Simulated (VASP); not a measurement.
# Ta3NO3: results and run times by method

The system is a supercell of composition Ta3NO3. A relaxation of cell and atoms at the r²SCAN level (7 atoms, 8×8×8 k mesh) needed 41 min in VASP, with 1 MPI rank on an AMD EPYC (Zen 5).

Starting cell: 7 atoms, edges of 4.400 Å, angles of 90°, 12.17 Å³ per atom. Relaxations of cell and atoms, run with VASP 6.6.1. Settings: no spin polarisation.

| Method | Basis | k mesh | Relaxed volume (Å³/atom) | Gap (eV) | Wall time | Hardware |
| --- | --- | --- | --- | --- | --- | --- |
| PBE | PAW (N, O, Ta_pv), 600 eV | 10×10×10 | 11.45 | none | 7.5 min | 1 MPI rank, Intel Xeon |
| PBEsol | PAW (N, O, Ta_pv), 600 eV | 10×10×10 | 11.11 | none | 8.7 min | 1 MPI rank, Intel Xeon |
| r²SCAN | PAW (N, O, Ta_pv), 660 eV | 8×8×8 | 11.28 | none | 41 min | 1 MPI rank, AMD EPYC (Zen 5) |

No ratio to PBE is drawn for r²SCAN, since the runs differ in hardware and settings. The time of r²SCAN includes a first relaxation with PBE, which took 5.6 min.

Each step of the r²SCAN run was launched with `mpirun -np 1 vasp_std > vasp.out`.

Times are wall-clock times, each measured once on a host shared with other jobs, which makes it rough. The results hold for the settings shown, and need not be converged.
